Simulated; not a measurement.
# GaAlSiH3Cl at 2 levels of theory: results, times and hardware

GaAlSiH3Cl has 7 atoms, and is taken here as neutral and with spin multiplicity 1. A run at the r²SCAN-D4/def2-SVP level (101 basis functions) finished in 5.7 s, on 1 thread of an Intel Xeon at 2.5 GHz (Skylake/Cascade Lake). Every run below took under a minute.

Neighbour distances include: Ga–Si 2.74 Å, Ga–Al 2.76 Å, Al–Cl 2.03 Å, Al–Si 2.68 Å. Single points, run with an electronic-structure code. Hardware for each run: 1 thread of an Intel Xeon at 2.5 GHz (Skylake/Cascade Lake).
- r²SCAN-D4 (def2-SVP, 101 functions; no search from other starts): 5.7 s; energy −2918.07068 hartree, HOMO–LUMO gap 0.85 eV
- HF (STO-3G, 48 functions): 10 s; energy −2881.64829 hartree

No ratio is drawn from the two times, since the runs differ in settings.

The r²SCAN-D4/def2-SVP run was launched with `dft run input.yaml --threads 1 --pin off --max-ram 2610MiB --events-out events.jsonl --progress --plain --runs-dir runs`.

Each time is the wall time of a single run on a host shared with other jobs, which makes it rough. The program was a development build of December 2026, and later builds may differ in speed. Unless noted, its times include a search for a lower state from other starts. Results belong to these settings; their convergence is not shown here.
